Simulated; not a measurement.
Timings for C4H4Ca: r²SCAN, CCSD(T) and more

C4H4Ca has 9 atoms, and is taken here as neutral and with spin multiplicity 1. A run at the CCSD(T)/def2-SVP level (100 basis functions) needed 17 s, on 2 threads of an Intel Xeon at 2.5 GHz (Skylake/Cascade Lake). Every run below took under a minute.

Neighbour distances: Ca–C 2.37 to 2.54 Å, C–C 1.25 to 1.41 Å, C–H 1.09 Å. Single points, computed with an electronic-structure code. Hardware for each run: 2 threads of an Intel Xeon at 2.5 GHz (Skylake/Cascade Lake).

Method   Basis                       Energy (hartree)  Correlation energy (hartree)  HOMO–LUMO gap (eV)  Dipole (D)  Wall time  Notes
PBE0     def2-TZVPD (220 functions)  −832.01813        –                             2.45                6.09        15 s       also forces
MP2      def2-TZVPP (216 functions)  −831.37118        −0.87076                      –                   –           15 s       9 frozen orbitals
CCSD(T)  def2-SVP (100 functions)    −830.97217        −0.73003                      –                   –           17 s       9 frozen orbitals

No ratio to PBE0/def2-TZVPD is drawn for MP2/def2-TZVPP or CCSD(T)/def2-SVP, since the runs differ in settings.

Another geometry was used too. Neighbour distances: Ca–C 2.56 to 2.57 Å, C–C 1.23 to 1.37 Å, C–H 1.09 Å. Single point, computed with an electronic-structure code. Settings: def2-SVP (100 functions); no search from other starts. r²SCAN-D4 took 3.6 s on 2 threads of an Intel Xeon at 2.5 GHz (Skylake/Cascade Lake). Result: energy −831.99067 hartree, HOMO–LUMO gap 1.32 eV.

The CCSD(T)/def2-SVP run was launched with:
    dft run input.yaml --threads 2 --pin off --max-ram 4350MiB --events-out events.jsonl --progress --plain --runs-dir runs

Each time is the wall time of a single run on a shared host, where other jobs can slow it. The program was a development build of December 2026, and later builds may differ in speed. Unless noted, its times include a search for a lower state from other starts. Results belong to these settings; their convergence is not shown here.
